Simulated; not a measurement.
# The cost of calculations on CHAuBSe

CHAuBSe (SMILES [Au][B]1[CH][Se]1) has 5 atoms, and is taken here as neutral and with spin multiplicity 2. A run at the CCSD(T)/def2-SVP level (97 basis functions) needed 21 s, on 2 threads of an Arm Neoverse V1. Every run below took under a minute.

Neighbour distances include: Au–B 1.98 Å, C–Se 1.90 Å, B–Se 2.02 Å, B–C 1.43 Å. Single points, computed with an electronic-structure code. Settings: unrestricted; core potential. Hardware for each run: 2 threads of an Arm Neoverse V1.

| Method | Basis | Energy (hartree) | Correlation energy (hartree) | Dipole (D) | Wall time | Notes |
| --- | --- | --- | --- | --- | --- | --- |
| PBE0 | def2-TZVPD (183 functions) | −2600.46753 | – | 1.38 | 11 s | also forces |
| MP2 | def2-TZVPP (180 functions) | −2598.89114 | −1.14327 | – | 14 s | 11 frozen orbitals |
| CCSD(T) | def2-SVP (97 functions) | −2598.19082 | −0.81895 | – | 21 s | 11 frozen orbitals |

No ratio to PBE0/def2-TZVPD is drawn for MP2/def2-TZVPP or CCSD(T)/def2-SVP, since the runs differ in settings.

The CCSD(T)/def2-SVP run was launched with `dft run input.yaml --threads 2 --pin off --max-ram 4350MiB --events-out events.jsonl --progress --plain --runs-dir runs`.

Each time is the wall time of a single run on a shared host, where other jobs can slow it. The program was a development build of December 2026, and later builds may differ in speed. Unless noted, its times include a search for a lower state from other starts. Results belong to these settings; their convergence is not shown here.
